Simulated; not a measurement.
# Mo2O6 at 6 levels of theory: results, times and hardware

Mo2O6 has 8 atoms, and is taken here as neutral and with spin multiplicity 5, which need not be its ground state. A run at the MP2/def2-TZVP level (266 basis functions) needed 62 s, on 4 threads of an Arm Neoverse V1, building on an earlier run.

Neighbour distances: Mo–Mo 3.32 Å, Mo–O 1.72 to 1.98 Å. Single points, computed with an electronic-structure code. Settings: def2-TZVP (266 functions); unrestricted; no search from other starts; core potential; started from an earlier run. Each one ran with 4 threads of an Arm Neoverse V1.

| Method | Energy (hartree) | Correlation energy (hartree) | Wall time | Notes |
| --- | --- | --- | --- | --- |
| PBE-D4 | −587.73607 | – | 12 s |  |
| r²SCAN-D4 | −587.96064 | – | 24 s |  |
| PBE0-D4 | −587.53426 | – | 52 s |  |
| r²SCAN0-D4 | −587.69444 | – | 2.3 min |  |
| ωB97X-V | −587.75662 | – | 3.2 min |  |
| MP2 | −586.68111 | −2.27419 | 62 s | 6 frozen orbitals |

No ratio to PBE-D4 is drawn for the higher levels, because of a start from an earlier run. ⟨S²⟩ of the unrestricted determinant reaches 6.54, against 6.00 for a pure spin state.

The MP2 run was launched with `dft run in.yaml --threads 4 --pin off --events-out ev --progress --plain --max-ram 4787MiB`.

Each time is the wall time of a single run on a shared host, where other jobs can slow it. The program was a development build of December 2026, and later builds may differ in speed. Results belong to these settings; their convergence is not shown here.
